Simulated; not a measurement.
# What r²SCAN and MP2 cost for SiSF3

SiSF3 (SMILES FS[Si](F)F) has 5 atoms, and is taken here as neutral and with spin multiplicity 2. A run at the MP2/def2-TZVPP level (177 basis functions) needed 5.7 s, on 1 thread of an Intel Xeon 6975P-C (Granite Rapids). Every run below took under a minute.

Neighbour distances: Si–S 2.18 Å, S–F 1.66 Å, Si–F 1.61 Å. Single points, run with an electronic-structure code. Settings: unrestricted. Each one ran with 1 thread of an Intel Xeon 6975P-C (Granite Rapids).
- PBE0 (def2-TZVPD, 209 functions; also forces): 11 s; energy −986.90498 hartree, dipole 0.88 D
- MP2 (def2-TZVPP, 177 functions; 13 frozen orbitals): 5.7 s; energy −986.02492 hartree, correlation energy −1.00569 hartree
- CCSD(T) (def2-SVP, 78 functions; 13 frozen orbitals): 9.9 s; energy −985.15790 hartree, correlation energy −0.78884 hartree

No ratio to PBE0/def2-TZVPD is drawn for MP2/def2-TZVPP or CCSD(T)/def2-SVP, since the runs differ in settings.

Another geometry was used too. Neighbour distances: Si–S 2.16 Å, S–F 1.66 Å, Si–F 1.60 Å. Single point, computed with an electronic-structure code. Settings: def2-SVP (78 functions); unrestricted; no search from other starts. r²SCAN-D4 took 2.1 s on 1 thread of an Intel Xeon 6975P-C (Granite Rapids). Result: energy −986.63158 hartree.

The MP2/def2-TZVPP run was launched with `dft run input.yaml --threads 1 --pin off --max-ram 2610MiB --events-out events.jsonl --progress --plain --runs-dir runs`.

Times are wall-clock times, each measured once on a host shared with other jobs, which makes it rough. The times of the program are those of a development build of December 2026. Unless noted, its times include a search for a lower state from other starts. Results belong to these settings; their convergence is not shown here.
